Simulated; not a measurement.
What BLYP and CCSD(T) cost for C6H4OTi

C6H4OTi (SMILES C#[C][Ti]([OH])([C]#C)[C]#C) has 12 atoms, and is taken here as neutral and with spin multiplicity 1. A run at the CCSD(T)/def2-SVP level (149 basis functions) took 58 s, on 4 threads of an Arm Neoverse V1. Every run below took under a minute.

Neighbour distances include: Ti–O 1.74 Å, Ti–C 2.02 Å, C–C 1.22 Å, O–H 0.96 Å. Single points, run with an electronic-structure code. Each one ran with 4 threads of an Arm Neoverse V1.

Method     Basis                       Energy (hartree)  Correlation energy (hartree)  HOMO–LUMO gap (eV)  Dipole (D)  Wall time  Notes
BLYP-D4    def2-TZVPP (337 functions)  −1155.70508       –                             3.00                –           5.5 s
revPBE-D4  def2-TZVPP (337 functions)  −1155.57385       –                             3.07                –           6.0 s
B97M-V     def2-TZVPP (337 functions)  −1155.49368       –                             3.33                –           22 s
r²SCAN-D4  def2-TZVPP (337 functions)  −1155.51818       –                             3.34                1.15        12 s       also forces
HSE06-D4   def2-TZVPP (337 functions)  −1155.11369       –                             4.26                –           9.5 s
PBE0-D4    def2-TZVPP (337 functions)  −1155.13839       –                             5.03                –           8.5 s
ωB97X-V    def2-TZVPP (337 functions)  −1155.47618       –                             9.39                –           20 s
PBE-QIDH   def2-TZVPP (337 functions)  −1154.96202       –                             –                   –           19 s       12 frozen orbitals
MP2        def2-TZVPP (337 functions)  −1154.34732       −1.55912                      –                   –           16 s       12 frozen orbitals
RPA@PBE    def2-TZVPP (337 functions)  −1155.09535       −2.44065                      –                   –           17 s       12 frozen orbitals
CCSD(T)    def2-SVP (149 functions)    −1153.63827       −1.33620                      –                   –           58 s       12 frozen orbitals

At the same numerical settings on the same kind of machine, PBE-QIDH/def2-TZVPP took about 3.5 times as long as BLYP-D4/def2-TZVPP, MP2/def2-TZVPP about 2.8 times and RPA@PBE/def2-TZVPP about 3.1 times. No ratio to BLYP-D4/def2-TZVPP is drawn for r²SCAN-D4/def2-TZVPP or CCSD(T)/def2-SVP, since the runs differ in settings.

The CCSD(T)/def2-SVP run was launched with:
    dft run in.yaml --threads 4 --pin off --events-out ev --progress --plain --max-ram 11315MiB

Times are wall-clock times, each measured once on a host shared with other jobs, which makes it rough. The program was a development build of December 2026, and later builds may differ in speed. Unless noted, its times include a search for a lower state from other starts. The results hold for the settings shown, and need not be converged.
